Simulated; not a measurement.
Timings for C7H6BP: r²SCAN, CCSD(T) and more

C7H6BP (SMILES Bc1ccc(C#C)cp1) has 15 atoms, and is taken here as neutral and with spin multiplicity 1. A run at the CCSD(T)/def2-SVP level (160 basis functions) finished in 1.8 min, on 2 threads of an Arm Neoverse V2.

Neighbour distances include: C–P 1.74 to 1.76 Å, C–C 1.21 to 1.43 Å, B–C 1.54 Å, C–H 1.07 to 1.10 Å. Single points, computed with an electronic-structure code. Each one ran with 2 threads of an Arm Neoverse V2.

Method   Basis                       Energy (hartree)  Correlation energy (hartree)  Wall time  Notes
MP2      def2-TZVPP (374 functions)  −635.33494        −1.32321                      32 s       13 frozen orbitals
CCSD(T)  def2-SVP (160 functions)    −634.77109        −1.19727                      1.8 min    13 frozen orbitals

No ratio is drawn from the two times, since the runs differ in settings.

Another geometry was used too. Neighbour distances include: C–P 1.73 to 1.76 Å, C–C 1.20 to 1.42 Å, B–C 1.54 Å, C–H 1.05 to 1.08 Å. Single point, computed with an electronic-structure code. Settings: def2-SVP (160 functions); no search from other starts. r²SCAN-D4 took 5.7 s on 2 threads of an Arm Neoverse V2. Result: energy −635.93025 hartree, HOMO–LUMO gap 3.37 eV.

The CCSD(T)/def2-SVP run was launched with:
    dft run input.yaml --threads 2 --pin off --max-ram 5220MiB --events-out events.jsonl --progress --plain --runs-dir runs

Each time is the wall time of a single run on a host shared with other jobs, which makes it rough. The times of the program are those of a development build of December 2026. Unless noted, its times include a search for a lower state from other starts. Results belong to these settings; their convergence is not shown here.
